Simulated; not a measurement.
C3H9ClTi at 3 levels of theory: results, times and hardware

C3H9ClTi has 14 atoms, and is taken here as neutral and with spin multiplicity 1. A run at the CCSD(T)/def2-SVP level (136 basis functions) needed 15 s, on 2 threads of an Intel Xeon 6975P-C (Granite Rapids). Every run below took under a minute.

Neighbour distances include: Ti–Cl 2.42 Å, Ti–C 2.03 Å, C–Cl 1.95 Å, C–C 1.50 Å. Single points, run with an electronic-structure code. Hardware for each run: 2 threads of an Intel Xeon 6975P-C (Granite Rapids).

Method   Basis                       Energy (hartree)  Correlation energy (hartree)  Wall time  Notes
MP2      def2-TZVPP (325 functions)  −1427.87700       −1.16860                      13 s       13 frozen orbitals
CCSD(T)  def2-SVP (136 functions)    −1427.29209       −0.99195                      15 s       13 frozen orbitals

No ratio is drawn from the two times, since the runs differ in settings.

Another geometry was used too. Neighbour distances include: Ti–Cl 2.48 Å, Ti–C 2.10 Å, C–Cl 1.81 Å, C–C 1.52 Å. Single point, computed with an electronic-structure code. Settings: def2-SVP (136 functions); no search from other starts. r²SCAN-D4 took 2.0 s on 2 threads of an Intel Xeon 6975P-C (Granite Rapids). Result: energy −1428.84787 hartree, HOMO–LUMO gap 3.18 eV.

The CCSD(T)/def2-SVP run was launched with:
    dft run input.yaml --threads 2 --pin off --max-ram 6090MiB --events-out events.jsonl --progress --plain --runs-dir runs

Times are wall-clock times, each measured once on a shared host, where other jobs can slow it. The times of the program are those of a development build of December 2026. Unless noted, its times include a search for a lower state from other starts. Results belong to these settings; their convergence is not shown here.
